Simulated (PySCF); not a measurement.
# The cost of calculations on C8H6Se

C8H6Se (SMILES C=CC#Cc1ccc[se]1) has 15 atoms, and is taken here as neutral and with spin multiplicity 1. A run at the PBE0/def2-SVP level (174 basis functions) needed 11 s in PySCF, on 1 thread of an Arm Neoverse V2. Every run below took under a minute.

Neighbour distances: C–Se 1.85 to 1.89 Å, C–C 1.21 to 1.41 Å, C–H 1.08 Å. Single points, run with PySCF 2.14.0 (with in-house routines). Settings: density fitting. Each one ran with 1 thread of an Arm Neoverse V2.

| Method | Basis | Energy (hartree) | HOMO–LUMO gap (eV) | Dipole (D) | Wall time | Notes |
| --- | --- | --- | --- | --- | --- | --- |
| r²SCAN | cc-pVDZ (169 functions) | −2709.72264 | 3.08 | 0.79 | 18 s | continuum solvent, methanol |
| PBE0 | def2-SVP (174 functions) | −2708.74788 | 4.49 | 0.50 | 11 s | continuum solvent, benzene |

No cost ratio is given, since the runs differ in settings.

Times are wall-clock times, each measured once on a shared host, where other jobs can slow it. Results belong to these settings; their convergence is not shown here.
